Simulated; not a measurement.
# How long does CCSD(T) take for CH9BN2Si?

CH9BN2Si has 14 atoms, and is taken here as neutral and with spin multiplicity 1. A run at the CCSD(T)/def2-TZVPP level (292 basis functions) took 4.7 min, on 4 threads of an Arm Neoverse V1. Every run below took under five minutes.

Neighbour distances include: Si–N 1.71 to 1.88 Å, Si–C 1.87 Å, B–Si 1.94 Å, B–N 1.64 Å. Single points, computed with an electronic-structure code. Each one ran with 4 threads of an Arm Neoverse V1.

| Method | Basis | Energy (hartree) | Correlation energy (hartree) | HOMO–LUMO gap (eV) | Dipole (D) | Wall time | Notes |
| --- | --- | --- | --- | --- | --- | --- | --- |
| PBE-D4 | def2-TZVPP (292 functions) | −467.12348 | – | 4.80 | 3.73 | 3.3 s | also forces |
| r²SCAN-D4 | def2-TZVPP (292 functions) | −467.37477 | – | 5.62 | 3.77 | 6.0 s | also forces |
| B3LYP-D4 | def2-TZVPP (292 functions) | −467.55279 | – | 6.21 | 3.68 | 6.5 s | also forces |
| PBE0-D4 | def2-TZVPP (292 functions) | −467.17536 | – | 6.70 | – | 3.8 s |  |
| ωB97X-V | def2-TZVPP (292 functions) | −467.40606 | – | 10.80 | – | 10 s |  |
| B2PLYP | def2-TZVPP (292 functions) | −467.22460 | – | – | – | 7.0 s | 9 frozen orbitals |
| MP2 | def2-QZVPP (568 functions) | −466.67321 | −0.90938 | – | – | 35 s | 9 frozen orbitals |
| CCSD(T) | def2-TZVPP (292 functions) | −466.68292 | −0.93681 | – | – | 4.7 min | 9 frozen orbitals |

On like hardware and at like settings, r²SCAN-D4/def2-TZVPP took about 1.8 times as long as PBE-D4/def2-TZVPP, and B3LYP-D4/def2-TZVPP about 2.0 times. No ratio to PBE-D4/def2-TZVPP is drawn for the other higher levels, since the runs differ in settings.

The CCSD(T)/def2-TZVPP run was launched with `dft run in.yaml --threads 4 --pin off --events-out ev --progress --plain --max-ram 10444MiB`.

Each time is the wall time of a single run on a shared host, where other jobs can slow it. The program was a development build of December 2026, and later builds may differ in speed. Unless noted, its times include a search for a lower state from other starts. Results belong to these settings; their convergence is not shown here.
